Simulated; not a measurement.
# C63N: results and run times by method

The system is a supercell of composition C63N. A run at the HSE06 level (64 atoms, 1×1×1 shifted k mesh) needed 23 s, on one NVIDIA H100 GPU and 2 threads of an AMD EPYC 7R13 (Zen 3).

Cell: 64 atoms, edges of 7.108 Å, angles of 90°, 5.61 Å³ per atom. Single points with forces, populations and analysis of states, run with an electronic-structure code. Settings: a 1×1×1 shifted k mesh; spin-polarised; symmetry off. Hardware for each run: one NVIDIA H100 GPU and 2 threads of an AMD EPYC 7R13 (Zen 3).
- r²SCAN (plane waves to 500 eV with PAW): 6.1 s; gap 1.81 eV, largest force 0.325 eV/Å, net moment 1.00 μB
- HSE06 (plane waves to 420 eV with PAW): 23 s; gap 2.56 eV, largest force 0.379 eV/Å, net moment 1.00 μB

No ratio is drawn from the two times, since the runs differ in settings.

Another structure of this composition, at the start: 64 atoms, edges of 7.120 Å, angles of 90°, 5.64 Å³ per atom. Relaxation of the atoms and part of the cell, computed with an electronic-structure code. Settings: plane waves to 500 eV with PAW; a 4×4×4 k mesh; no spin polarisation. r²SCAN took 12 min on 8 threads of an Intel Xeon Platinum 8488C (Sapphire Rapids). Result: relaxed volume 5.66 Å³/atom, no gap.

Starting cell: 64 atoms, edges of 7.108 Å, angles of 90°, 5.61 Å³ per atom. Its atoms' positions may differ from those above. Relaxation of the atoms, computed with an electronic-structure code. Further output: populations, fields on a grid and analysis of states. Settings: plane waves to 420 eV with PAW; a 1×1×1 shifted k mesh; spin-polarised; symmetry off. HSE06 took 29 s on one NVIDIA H100 GPU and 2 threads of an AMD EPYC 7R13 (Zen 3). Result: gap 2.61 eV, net moment 1.00 μB.

The HSE06 (single point) run was launched with `dft run in.yaml --threads 2 --pin off --max-ram 20900MiB --runs-dir r --events-out ev --progress --plain --backend cuda --devices 0, --max-vram 18GiB`.

Each time is the wall time of a single run on a host shared with other jobs, which makes it rough. Other jobs may have used the GPU too. The times of the program are those of a development build of December 2026. With spin, its times can include a search for a lower state. Gaps lie between the cell's highest filled and lowest empty level on the k mesh. The 1×1×1 mesh is coarse, and a denser one would cost more. The results hold for the settings shown, and need not be converged.
